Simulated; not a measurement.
The cost of calculations on MgI2

MgI2 has 3 atoms, and is taken here with a charge of −1 and with spin multiplicity 2. A run at the PBE0-D4/def2-TZVPD level (153 basis functions) took 3.3 s, on 4 threads of an Arm Neoverse V1, building on an earlier run. Every run below took under ten seconds.

Neighbour distances: Mg–I 2.53 Å. Single points, computed with an electronic-structure code. Settings: def2-TZVPD (153 functions); unrestricted; no search from other starts; core potential; started from an earlier run. Each run used 4 threads of an Arm Neoverse V1.

Method     Energy (hartree)  Wall time
PBE-D4     −795.51696        2.4 s
r²SCAN-D4  −795.87197        5.5 s
PBE0-D4    −795.58921        3.3 s

No ratio to PBE-D4 is drawn for r²SCAN-D4 or PBE0-D4, because of a start from an earlier run. The highest filled level lies above zero in at least one run, where the extra charge is then held only by the finite basis.

The PBE0-D4 run was launched with:
    dft run in.yaml --threads 4 --pin off --events-out ev --progress --plain --max-ram 3916MiB

Times are wall-clock times, each measured once on a shared host, where other jobs can slow it. The times of the program are those of a development build of December 2026. Results belong to these settings; their convergence is not shown here.
